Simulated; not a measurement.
# CH2ClInSn: results and run times by method

CH2ClInSn has 6 atoms, and is taken here with a charge of +1 and with spin multiplicity 2. A run at the r²SCAN-D4/def2-SVP level (94 basis functions) took 3.6 s, on 2 threads of an Intel Xeon Platinum 8259CL (Cascade Lake). Every run below took under ten seconds.

Neighbour distances: Sn–Cl 2.32 Å, Sn–C 2.32 Å, In–C 2.55 Å, C–H 1.11 Å. Single points, run with an electronic-structure code. Settings: unrestricted. Each one ran with 2 threads of an Intel Xeon Platinum 8259CL (Cascade Lake).

| Method | Basis | Energy (hartree) | Wall time | Notes |
| --- | --- | --- | --- | --- |
| r²SCAN-D4 | def2-SVP (94 functions) | −903.64000 | 3.6 s | no search from other starts; core potential |
| HF | STO-3G (70 functions) | −12139.19278 | 6.9 s |  |

No cost ratio is given, since the runs differ in settings. ⟨S²⟩ of the unrestricted determinant reaches 1.10, against 0.75 for a pure spin state.

The r²SCAN-D4/def2-SVP run was launched with `dft run input.yaml --threads 2 --pin off --max-ram 4350MiB --events-out events.jsonl --progress --plain --runs-dir runs`.

Times are wall-clock times, each measured once on a shared host, where other jobs can slow it. The times of the program are those of a development build of December 2026. Unless noted, its times include a search for a lower state from other starts. Results belong to these settings; their convergence is not shown here.
